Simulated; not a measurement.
# Timings for C5H6FN3: HF and r²SCAN

C5H6FN3 (SMILES CCc1ncc(F)nn1) has 15 atoms, and is taken here as neutral and with spin multiplicity 1. A run at the r²SCAN-D4/def2-SVP level (156 basis functions) needed 2.3 s, on 4 threads of an Arm Neoverse V1. Every run below took under ten seconds.

Neighbour distances include: C–F 1.33 Å, N–N 1.30 Å, C–N 1.31 to 1.34 Å, C–C 1.40 to 1.53 Å. Single points, run with an electronic-structure code. Each run used 4 threads of an Arm Neoverse V1.

| Method | Basis | Energy (hartree) | Wall time | Notes |
| --- | --- | --- | --- | --- |
| r²SCAN-D4 | def2-SVP (156 functions) | −457.61112 | 2.3 s | no search from other starts |
| HF | STO-3G (51 functions) | −449.72506 | 0.26 s |  |

No cost ratio is given, since the runs differ in settings.

The r²SCAN-D4/def2-SVP run was launched with `dft run input.yaml --threads 4 --pin off --max-ram 7830MiB --events-out events.jsonl --progress --plain --runs-dir runs`.

Times are wall-clock times, each measured once on a shared host, where other jobs can slow it. The times of the program are those of a development build of December 2026. Unless noted, its times include a search for a lower state from other starts. The results hold for the settings shown, and need not be converged.
